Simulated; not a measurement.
# Mo32AsS63 at 3 levels of theory: results, times and hardware

The system is a supercell of composition Mo32AsS63 with a charge of −1 per cell. A run at the HSE06 level (96 atoms, 1×1×1 shifted k mesh) needed 39 s, on one NVIDIA H100 GPU and 4 threads of an AMD EPYC 7R13 (Zen 3), building on an earlier run. Every run below took under a minute.

Cell: 96 atoms, edges of 12.489, 12.489 and 12.083 Å, angles of 90°, 90° and 120°, 17.00 Å³ per atom. Single points with forces, run with an electronic-structure code. Settings: no spin polarisation. Each one ran with one NVIDIA H100 GPU and 4 threads of an AMD EPYC 7R13 (Zen 3).
- PBE (plane waves to 420 eV with PAW (an earlier set); 2×2×2 shifted mesh; started from an earlier run; also populations and analysis of states): 18 s; gap 1.01 eV, largest force 0.029 eV/Å
- r²SCAN (plane waves to 500 eV with PAW (an earlier set); 1×1×1 shifted mesh): 4.4 s; gap 1.34 eV, largest force 0.444 eV/Å
- HSE06 (plane waves to 420 eV with PAW (an earlier set); 1×1×1 shifted mesh; started from an earlier run; also populations and analysis of states): 39 s; gap 1.79 eV, largest force 0.661 eV/Å

No ratio to PBE is drawn for r²SCAN or HSE06, since the runs differ in settings.

Each time is the wall time of a single run on a shared host, where other jobs can slow it. Other jobs may have used the GPU too. The times of the program are those of a development build of December 2026. Gaps lie between the cell's highest filled and lowest empty level on the k mesh. The results hold for the settings shown, and need not be converged.
